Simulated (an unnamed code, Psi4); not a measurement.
# C4F8 at 12 levels of theory: results, times and hardware

C4F8 has 12 atoms, and is taken here with a charge of +1 and with spin multiplicity 2. A run at the CCSD(T)/def2-TZVPP level (372 basis functions) finished in 6.7 min in the unnamed code, on one NVIDIA H100 GPU and 4 threads of an AMD EPYC 7R13 (Zen 3).

Neighbour distances: C–F 1.33 Å, C–C 1.57 Å. Single points, run with the unnamed code. Settings: unrestricted. Each run used one NVIDIA H100 GPU and 4 threads of an AMD EPYC 7R13 (Zen 3).

| Method | Basis | Energy (hartree) | Correlation energy (hartree) | Wall time | Notes |
| --- | --- | --- | --- | --- | --- |
| PBE-D4 | def2-TZVPP (372 functions) | −950.22965 | – | 9.0 s |  |
| r²SCAN-D4 | def2-TZVPP (372 functions) | −950.73144 | – | 6.0 s |  |
| B3LYP-D4 | def2-TZVPP (372 functions) | −951.11012 | – | 6.0 s |  |
| PBE0-D4 | def2-TZVPP (372 functions) | −950.19328 | – | 7.0 s |  |
| ωB97M-V | def2-TZVPP (372 functions) | −950.88721 | – | 10 s |  |
| B2PLYP | def2-TZVPP (372 functions) | −950.55595 | – | 7.5 s | 12 frozen orbitals |
| MP2 | def2-QZVPP (684 functions) | −949.75203 | −2.84035 | 18 s | 12 frozen orbitals |
| CCSD(T) | def2-TZVPP (372 functions) | −949.57541 | −2.70338 | 6.7 min | 12 frozen orbitals |

No ratio to PBE-D4/def2-TZVPP is drawn for the higher levels, because of different settings or searches for a lower state.

Neighbour distances: C–F 1.33 Å, C–C 1.57 Å. Single points, run with Psi4 1.11. Settings: def2-SVP (168 functions); unrestricted.

| Method | Energy (hartree) | Correlation energy (hartree) | Hardware | Notes |
| --- | --- | --- | --- | --- |
| PBE | −949.08881 | – | 1 thread, Intel Xeon Platinum 8488C (Sapphire Rapids) | density fitting; also forces |
| M06-L | −949.85581 | – | 1 thread, Intel Xeon 6975P-C (Granite Rapids) | density fitting; also forces |
| HF | −945.68185 | – | 1 thread, Intel Xeon Platinum 8488C (Sapphire Rapids) | density fitting; also forces |
| B3LYP | −949.95126 | – | 1 thread, Intel Xeon 6975P-C (Granite Rapids) | density fitting; also forces |
| B2PLYP | −949.21497 | – | 1 thread, Intel Xeon 6975P-C (Granite Rapids) | 12 frozen orbitals; density fitting; density fitting for correlation |
| MP2 | −947.69182 | −2.00997 | 1 thread, Intel Xeon Platinum 8488C (Sapphire Rapids) | 12 frozen orbitals; fitted SCF |

The CCSD(T)/def2-TZVPP run was launched with `dft run in.yaml --threads 4 --pin off --events-out ev --progress --plain --max-ram 66560MiB --backend cuda --devices 0, --max-vram 37GiB`.

Each time is the wall time of a single run on a shared host, where other jobs can slow it. Other jobs may have used the GPU too. The unnamed code was a development build of December 2026, and later builds may differ in speed. Unless noted, its times include a search for a lower state from other starts. The results hold for the settings shown, and need not be converged.
